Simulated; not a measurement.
How long does CCSD(T) take for NaB2H3S?

NaB2H3S has 7 atoms, and is taken here as neutral and with spin multiplicity 1. A run at the CCSD(T)/def2-TZVPP level (178 basis functions) needed 52 s, on 2 threads of an Arm Neoverse V2. Every run below took under a minute.

Neighbour distances include: Na–S 2.63 Å, B–S 1.78 to 1.99 Å, Na–B 2.68 Å, B–B 1.67 Å. No bond of normal length joins NaB2HS and H2, which come within 2.63 Å. Single points, computed with an electronic-structure code. Settings: def2-TZVPP (178 functions). Each one ran with 2 threads of an Arm Neoverse V2.

Method     Energy (hartree)  Correlation energy (hartree)  HOMO–LUMO gap (eV)  Wall time  Notes
PBE-D4     −611.53833        –                             –                   3.0 s
r²SCAN-D4  −611.81359        –                             –                   7.0 s
B3LYP-D4   −611.95594        –                             –                   3.2 s
PBE0-D4    −611.59098        –                             2.02                3.1 s
ωB97M-V    −611.83356        –                             –                   11 s
CCSD(T)    −611.04217        −0.63738                      –                   52 s       8 frozen orbitals

On like hardware and at like settings, r²SCAN-D4 took about 2.3 times as long as PBE-D4, ωB97M-V about 3.7 times and CCSD(T) about 17 times.

The CCSD(T) run was launched with:
    dft run in.yaml --threads 2 --pin off --events-out ev --progress --plain --max-ram 4352MiB

Times are wall-clock times, each measured once on a shared host, where other jobs can slow it. The times of the program are those of a development build of December 2026. Unless noted, its times include a search for a lower state from other starts. Results belong to these settings; their convergence is not shown here.
